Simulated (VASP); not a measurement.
# The cost of calculations on Li2HF

The system is a periodic cell of composition Li2HF. A run at the r²SCAN level (16 atoms, 2×2×2 shifted k mesh) took 6.7 min in VASP, with 1 MPI rank on an Intel Xeon Platinum 8481C (Sapphire Rapids). Every run below took under ten minutes.

Cell: 16 atoms, space group P1, edges of 7.988, 3.994 and 3.994 Å, angles of 90°, 7.96 Å³ per atom. Single points with forces and stress, run with VASP 6.6.1. Settings: a 2×2×2 shifted k mesh.

| Method | Basis | Gap (eV) | Pressure (GPa) | Largest force (eV/Å) | Wall time | Hardware | Notes |
| --- | --- | --- | --- | --- | --- | --- | --- |
| PBEsol | PAW (F, H, Li_sv), 750 eV | 5.88 | 1.1 | 0.983 | 73 s | 1 MPI rank, Intel Xeon | spin-polarised; also populations |
| r²SCAN | PAW (F, H, Li_sv), 830 eV | 6.69 | 0.9 | 1.042 | 6.7 min | 1 MPI rank, Intel Xeon Platinum 8481C (Sapphire Rapids) | no spin polarisation; also fields on a grid |

No cost ratio is given, since the runs differ in hardware and settings. The forces show that the atoms are well away from equilibrium. The time of r²SCAN includes a first step with PBE, which took 80 s.

Each step of the r²SCAN run was launched with `mpirun -np 1 vasp_std > vasp.out`.

Each time is the wall time of a single run on a shared host, where other jobs can slow it. Gaps are read on the k mesh, which can miss the band edges. The 2×2×2 mesh is coarse, and a denser one would cost more. The results hold for the settings shown, and need not be converged.
